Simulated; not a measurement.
# Timings for CaAlS: HF and r²SCAN

CaAlS (SMILES [Al][Ca][S-]) has 3 atoms, and is taken here with a charge of −1 and with spin multiplicity 3, which need not be its ground state. A run at the r²SCAN-D4/def2-SVPD level (78 basis functions) needed 3.6 s, on 2 threads of an Intel Xeon Platinum 8259CL (Cascade Lake).

Neighbour distances: Ca–S 2.49 Å, Ca–Al 2.85 Å. Single points, run with an electronic-structure code. Settings: unrestricted. Each one ran with 2 threads of an Intel Xeon Platinum 8259CL (Cascade Lake).
- r²SCAN-D4 (def2-SVPD, 78 functions; no search from other starts): 3.6 s; energy −1317.86269 hartree
- HF (STO-3G, 31 functions): 2.3 s; energy −1301.89232 hartree

No ratio is drawn from the two times, since the runs differ in settings.

The r²SCAN-D4/def2-SVPD run was launched with `dft run input.yaml --threads 2 --pin off --max-ram 4350MiB --events-out events.jsonl --progress --plain --runs-dir runs`.

Times are wall-clock times, each measured once on a shared host, where other jobs can slow it. The program was a development build of December 2026, and later builds may differ in speed. Unless noted, its times include a search for a lower state from other starts. The results hold for the settings shown, and need not be converged.
